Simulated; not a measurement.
C5H5FN2O: results and run times by method

C5H5FN2O (SMILES CC(=O)c1cn[nH]c1F) has 14 atoms, and is taken here as neutral and with spin multiplicity 1. A run at the r²SCAN-D4/def2-SVP level (151 basis functions) took 2.5 s, on 4 threads of an Arm Neoverse V1.

Neighbour distances include: C–F 1.33 Å, C–O 1.21 Å, N–N 1.34 Å, C–N 1.31 to 1.34 Å. Single points, run with an electronic-structure code. Each run used 4 threads of an Arm Neoverse V1.

Method     Basis                     Energy (hartree)  Wall time  Notes
r²SCAN-D4  def2-SVP (151 functions)  −477.48186        2.5 s      no search from other starts
HF         STO-3G (50 functions)     −469.24461        0.24 s

No ratio is drawn from the two times, since the runs differ in settings.

The r²SCAN-D4/def2-SVP run was launched with:
    dft run input.yaml --threads 4 --pin off --max-ram 7830MiB --events-out events.jsonl --progress --plain --runs-dir runs

Times are wall-clock times, each measured once on a host shared with other jobs, which makes it rough. The program was a development build of December 2026, and later builds may differ in speed. Unless noted, its times include a search for a lower state from other starts. The results hold for the settings shown, and need not be converged.
